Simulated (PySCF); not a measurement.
# C6H13FGe at 2 levels of theory: results, times and hardware

C6H13FGe (SMILES CC1[CH2][GeH2][CH2]C(F)C1) has 21 atoms, and is taken here as neutral and with spin multiplicity 1. An NMR calculation at the PBE0/pcSseg-1 level (225 basis functions) needed 2.1 min in PySCF, on 1 thread of an Intel Xeon at 2.5 GHz. Every run below took under five minutes.

Neighbour distances include: Ge–C 1.96 Å, C–F 1.39 Å, C–C 1.52 to 1.53 Å, Ge–H 1.54 Å. NMR calculations, computed with PySCF 2.14.0 (with in-house routines). Settings: pcSseg-1 (225 functions); density fitting. Each run used 1 thread of an Intel Xeon at 2.5 GHz.
- B97-2: 1.9 min; mean C shielding 146.5 ppm, mean H shielding 29.52 ppm, HOMO–LUMO gap 8.70 eV
- PBE0 (continuum solvent, water): 2.1 min; mean C shielding 147.5 ppm, mean H shielding 29.35 ppm, HOMO–LUMO gap 8.95 eV

No cost ratio is given, since the runs differ in settings.

Times are wall-clock times, each measured once on a host shared with other jobs, which makes it rough. The results hold for the settings shown, and need not be converged.
